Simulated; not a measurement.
# How long does r²SCAN take for CH2F2GeO?

CH2F2GeO (SMILES O[CH](F)[Ge][F]) has 7 atoms, and is taken here as neutral and with spin multiplicity 1. A run at the r²SCAN-D4/def2-SVP level (98 basis functions) finished in 3.3 s, on 1 thread of an Arm Neoverse V1. Every run below took under ten seconds.

Neighbour distances include: Ge–F 1.81 Å, Ge–C 2.08 Å, C–F 1.39 Å, C–O 1.41 Å. Single points, run with an electronic-structure code. Each run used 1 thread of an Arm Neoverse V1.
- r²SCAN-D4 (def2-SVP, 98 functions; no search from other starts): 3.3 s; energy −2390.56365 hartree
- HF (STO-3G, 40 functions): 0.32 s; energy −2360.18103 hartree

No ratio is drawn from the two times, since the runs differ in settings.

The r²SCAN-D4/def2-SVP run was launched with `dft run input.yaml --threads 1 --pin off --max-ram 2610MiB --events-out events.jsonl --progress --plain --runs-dir runs`.

Times are wall-clock times, each measured once on a host shared with other jobs, which makes it rough. The program was a development build of December 2026, and later builds may differ in speed. Unless noted, its times include a search for a lower state from other starts. Results belong to these settings; their convergence is not shown here.
